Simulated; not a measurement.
# InSiNH5 at 2 levels of theory: results, times and hardware

InSiNH5 (SMILES [SiH3][NH2+][In]) has 8 atoms, and is taken here with a charge of +1 and with spin multiplicity 3, which need not be its ground state. A run at the PBE0/def2-TZVPD level (181 basis functions) needed 31 s, on 1 thread of an Intel Xeon 6975P-C (Granite Rapids).

Neighbour distances: In–N 2.54 Å, Si–N 1.83 Å, Si–H 1.48 Å, N–H 1.03 Å. Single point, computed with an electronic-structure code. Settings: def2-TZVPD (181 functions); unrestricted; core potential. PBE0 took 31 s on 1 thread of an Intel Xeon 6975P-C (Granite Rapids). Result: energy −536.90770 hartree.

Another geometry was used too. Neighbour distances: In–N 2.53 Å, Si–N 1.81 Å, Si–H 1.46 to 1.47 Å, N–H 1.02 Å. Single point, run with an electronic-structure code. Settings: def2-SVP (83 functions); unrestricted; no search from other starts; core potential. r²SCAN-D4 took 5.1 s on 1 thread of an Intel Xeon 6975P-C (Granite Rapids). Result: energy −536.93475 hartree.

The PBE0/def2-TZVPD run was launched with `dft run input.yaml --threads 1 --pin off --max-ram 2610MiB --events-out events.jsonl --progress --plain --runs-dir runs`.

Each time is the wall time of a single run on a host shared with other jobs, which makes it rough. The times of the program are those of a development build of December 2026. Unless noted, its times include a search for a lower state from other starts. Results belong to these settings; their convergence is not shown here.
